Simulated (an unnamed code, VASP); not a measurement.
# Ga6As5P at 3 levels of theory: results, times and hardware

The system is an interface cell of composition Ga6As5P. A run at the HSE06 level (12 atoms, 4×4×1 k mesh) finished in the unnamed code, on one NVIDIA GB300 GPU and 8 threads of an Arm Neoverse V2.

Cell: 12 atoms, edges of 3.846, 3.846 and 19.767 Å, angles of 90°, 90° and 120°. Single points with forces, populations and analysis of states, computed with the unnamed code. Settings: a 4×4×1 k mesh; no spin polarisation. Hardware for each run: one NVIDIA GB300 GPU and 8 threads of an Arm Neoverse V2.
- r²SCAN (plane waves to 500 eV with PAW): gap 1.19 eV, largest force 0.028 eV/Å
- HSE06 (plane waves to 420 eV with PAW): gap 1.60 eV, largest force 0.028 eV/Å

The cell is the same as above. Single points with forces and stress, computed with VASP 6.6.1. Settings: no spin polarisation. Each run used 1 MPI rank on an AMD EPYC (Zen 5).
- PBEsol (plane waves to 400 eV with PAW (As, Ga_d, P); 6×6×2 mesh): 3.1 min; gap 0.72 eV, largest force 0.026 eV/Å
- r²SCAN (plane waves to 440 eV with PAW (As, Ga_d, P); 4×4×1 mesh; also fields on a grid): 4.3 min; gap 1.18 eV, largest force 0.029 eV/Å
- HSE06 (plane waves to 400 eV with PAW (As, Ga_d, P); 4×4×1 mesh; PRECFOCK = Fast): 33 min; gap 1.61 eV, largest force 0.026 eV/Å

No ratio to PBEsol is drawn for r²SCAN or HSE06, since the runs differ in settings. The times of r²SCAN and HSE06 include a first step with PBE, which took 56 s and 56 s.

The HSE06 (unnamed code) run was launched with `dft run in.yaml --threads 8 --pin off --max-ram 118750MiB --runs-dir r --events-out ev --progress --plain --backend cuda --devices 0,`.

Each time is the wall time of a single run on a host shared with other jobs, which makes it rough. Other jobs may have used the GPU too. Gaps lie between the cell's highest filled and lowest empty level on the k mesh. The results hold for the settings shown, and need not be converged.
